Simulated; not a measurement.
How long does B3LYP take for AlClF3?

AlClF3 has 5 atoms, and is taken here as neutral and with spin multiplicity 2. A geometry optimisation at the B3LYP/def2-SVP level (78 basis functions) finished in 58 s, on 2 threads of an Arm Neoverse V2.

Neighbour distances at the start: Cl–F 1.59 Å, Al–F 1.67 Å. No bond of normal length joins AlF2 and ClF, which come within 2.88 Å. Geometry optimisation, computed with an electronic-structure code. Settings: def2-SVP (78 functions); unrestricted. B3LYP took 58 s on 2 threads of an Arm Neoverse V2. Result: energy −1001.90648 hartree, dipole 2.06 D.

Neighbour distances at the start: Cl–F 1.58 Å, Al–F 1.66 Å. No bond of normal length joins AlF2 and ClF, which come within 3.42 Å. Geometry optimisation, run with an electronic-structure code. Settings: def2-SVP (78 functions); unrestricted. PBE0-D4 took 64 s on 2 threads of an Arm Neoverse V2. Result: energy −1001.32482 hartree, dipole 2.00 D.

The B3LYP run was launched with:
    dft run input.yaml --threads 2 --pin off --max-ram 3072MiB --backend cpu --events-out ev --progress --plain --runs-dir out

Each time is the wall time of a single run on a host shared with other jobs, which makes it rough. The times of the program are those of a development build of December 2026. Unless noted, its times include a search for a lower state from other starts. The results hold for the settings shown, and need not be converged.
